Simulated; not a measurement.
# The cost of calculations on NaSiH2I

NaSiH2I has 5 atoms, and is taken here as neutral and with spin multiplicity 1. A run at the CCSD(T)/def2-TZVPP level (152 basis functions) finished in 46 s, on 2 threads of an Arm Neoverse V2. Every run below took under a minute.

Neighbour distances: Si–I 2.66 Å, Na–I 2.99 Å, Na–Si 2.74 Å, Si–H 1.51 Å. Single points, run with an electronic-structure code. Settings: def2-TZVPP (152 functions); core potential. Hardware for each run: 2 threads of an Arm Neoverse V2.
- PBE-D4: 1.8 s; energy −750.46792 hartree
- r²SCAN-D4: 4.2 s; energy −750.80515 hartree
- B3LYP-D4: 3.0 s; energy −750.88408 hartree
- PBE0-D4: 2.5 s; energy −750.53812 hartree, HOMO–LUMO gap 3.92 eV
- ωB97M-V: 10 s; energy −750.68636 hartree
- CCSD(T) (10 frozen orbitals): 46 s; energy −749.47406 hartree, correlation energy −0.81094 hartree

With matching settings and hardware, r²SCAN-D4 took about 2.3 times as long as PBE-D4, ωB97M-V about 5.6 times and CCSD(T) about 25 times.

The CCSD(T) run was launched with `dft run in.yaml --threads 2 --pin off --events-out ev --progress --plain --max-ram 4352MiB`.

Times are wall-clock times, each measured once on a host shared with other jobs, which makes it rough. The program was a development build of December 2026, and later builds may differ in speed. Unless noted, its times include a search for a lower state from other starts. Results belong to these settings; their convergence is not shown here.
